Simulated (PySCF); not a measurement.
# The cost of calculations on C7H8

C7H8 (SMILES C=CC(C)=C1C=C1) has 15 atoms, and is taken here as neutral and with spin multiplicity 1. A run at the PBE0/def2-SVP level (138 basis functions) needed 6.1 s in PySCF, on 1 thread of an Arm Neoverse V1. Every run below took under a minute.

Neighbour distances: C–C 1.32 to 1.51 Å, C–H 1.06 to 1.09 Å. NMR calculation, run with PySCF 2.14.0 (with in-house routines). Settings: pcSseg-1 (159 functions); density fitting; continuum solvent, chloroform. WP04 took 16 s on 1 thread of an Arm Neoverse V1. Result: mean C shielding 65.7 ppm, mean H shielding 27.20 ppm, HOMO–LUMO gap 3.95 eV.

The geometry is the same as above. Single point, computed with PySCF 2.14.0 (with in-house routines). Settings: def2-SVP (138 functions); density fitting; continuum solvent, chloroform. PBE0 took 6.1 s on 1 thread of an Arm Neoverse V1. Result: energy −270.89472 hartree, HOMO–LUMO gap 4.93 eV, dipole 2.88 D.

Times are wall-clock times, each measured once on a host shared with other jobs, which makes it rough. Results belong to these settings; their convergence is not shown here.
